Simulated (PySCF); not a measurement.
# C6H10Se: results and run times by method

C6H10Se (SMILES C=CCC=C[Se]C) has 17 atoms, and is taken here as neutral and with spin multiplicity 1. A TDDFT calculation at the PBE0/def2-SVPD level (241 basis functions) took 47 s in PySCF, on 1 thread of an Arm Neoverse V1. Every run below took under a minute.

Neighbour distances: C–Se 1.90 to 1.95 Å, C–C 1.32 to 1.50 Å, C–H 1.08 to 1.10 Å. TDDFT calculations with polarisability, computed with PySCF 2.14.0 (with in-house routines). Settings: density fitting. Hardware for each run: 1 thread of an Arm Neoverse V1.

| Method | Basis | Lowest singlet excitation (eV) | HOMO–LUMO gap (eV) | Wall time | Notes |
| --- | --- | --- | --- | --- | --- |
| PBE0 | def2-SVPD (241 functions) | 4.61 | 5.84 | 47 s | 6 singlets and 2 triplets |
| mPW1PW91 | ANO-RCC-VDZP (161 functions) | 4.64 | 5.98 | 27 s | 1 singlet |

No cost ratio is given, since the runs differ in settings.

Times are wall-clock times, each measured once on a shared host, where other jobs can slow it. Results belong to these settings; their convergence is not shown here.
